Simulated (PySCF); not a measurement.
# C5H12BFN: results and run times by method

C5H12BFN (SMILES N[BH-](F)C1CCCC1) has 20 atoms, and is taken here with a charge of −1 and with spin multiplicity 1. An NMR calculation at the PBE0/pcSseg-1 level (196 basis functions) took 23 s in PySCF, on 1 thread of an Arm Neoverse V2. Every run below took under a minute.

Neighbour distances include: B–F 1.48 Å, B–N 1.53 Å, C–C 1.53 to 1.55 Å, B–C 1.63 Å. NMR calculation, computed with PySCF 2.14.0 (with in-house routines). Settings: pcSseg-1 (196 functions); density fitting. PBE0 took 23 s on 1 thread of an Arm Neoverse V2. Result: mean C shielding 149.6 ppm, mean H shielding 30.45 ppm, HOMO–LUMO gap 6.55 eV.

The geometry is the same as above. Single point, run with PySCF 2.14.0 (with in-house routines). Settings: ma-def2-SVP (204 functions); density fitting. ωB97X-D3(BJ) took 15 s on 1 thread of an Arm Neoverse V2. Result: energy −377.23273 hartree, HOMO–LUMO gap 8.99 eV.

Each time is the wall time of a single run on a host shared with other jobs, which makes it rough. The results hold for the settings shown, and need not be converged.
